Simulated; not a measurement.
How long does r²SCAN take for K2MnOsC6N6?

The system is a crystal of composition K2MnOsC6N6. A run at the r²SCAN level (16 atoms, 6×6×6 k mesh) took 5.2 min, on 1 thread of an Intel Xeon 6975P-C (Granite Rapids). Every run below took under ten minutes.

Cell: 16 atoms, space group Fm-3m, edges of 7.260 Å, angles of 60°, 16.91 Å³ per atom. Single points with forces, stress and populations, computed with an electronic-structure code. Settings: spin-polarised. Each run used 1 thread of an Intel Xeon 6975P-C (Granite Rapids).

Method  Basis        k mesh  Gap (eV)  Pressure (GPa)  Largest force (eV/Å)  Net moment (μB)  Wall time  Notes
PBE     PAW, 420 eV  4×4×4   none      0.1             0.026                 1.00             16 s
r²SCAN  PAW, 500 eV  6×6×6   none      5.3             3.614                 4.56             5.2 min    also bands on a path, DOS and fields on a grid

No ratio is drawn from the two times, since the runs differ in settings.

The r²SCAN run was launched with:
    dft run input.yaml --threads 1 --pin off --max-ram 2560MiB --backend cpu --events-out ev --progress --plain --runs-dir out

Each time is the wall time of a single run on a shared host, where other jobs can slow it. The program was a development build of December 2026, and later builds may differ in speed. With spin, its times can include a search for a lower state. Some runs may not have reached the lowest state. Results belong to these settings; their convergence is not shown here.
